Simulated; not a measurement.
Timings for Ti14GeN16: LDA, r²SCAN and more

The system is a supercell of composition Ti14GeN16. A run at the r²SCAN level (31 atoms, 3×3×3 k mesh) needed 35 s, on 8 threads of an Arm Neoverse V2. Every run below took under a minute.

Cell: 31 atoms, edges of 7.355 Å, angles of 109.5°, 9.88 Å³ per atom. Single points with forces, computed with an electronic-structure code. Settings: a 3×3×3 k mesh; no spin polarisation. Hardware for each run: 8 threads of an Arm Neoverse V2.

Method  Basis                         Gap (eV)  Largest force (eV/Å)  Wall time
LDA     PAW (an earlier set), 420 eV  none      0.250                 17 s
PBEsol  PAW (an earlier set), 420 eV  none      0.099                 17 s
r²SCAN  PAW (an earlier set), 500 eV  none      0.228                 35 s

No ratio to LDA is drawn for r²SCAN, since the runs differ in settings.

The r²SCAN run was launched with:
    dft run input.yaml --threads 8 --pin off --max-ram 19783MiB --backend cpu --events-out ev --progress --plain --runs-dir out

Times are wall-clock times, each measured once on a shared host, where other jobs can slow it. The program was a development build of December 2026, and later builds may differ in speed. Results belong to these settings; their convergence is not shown here.
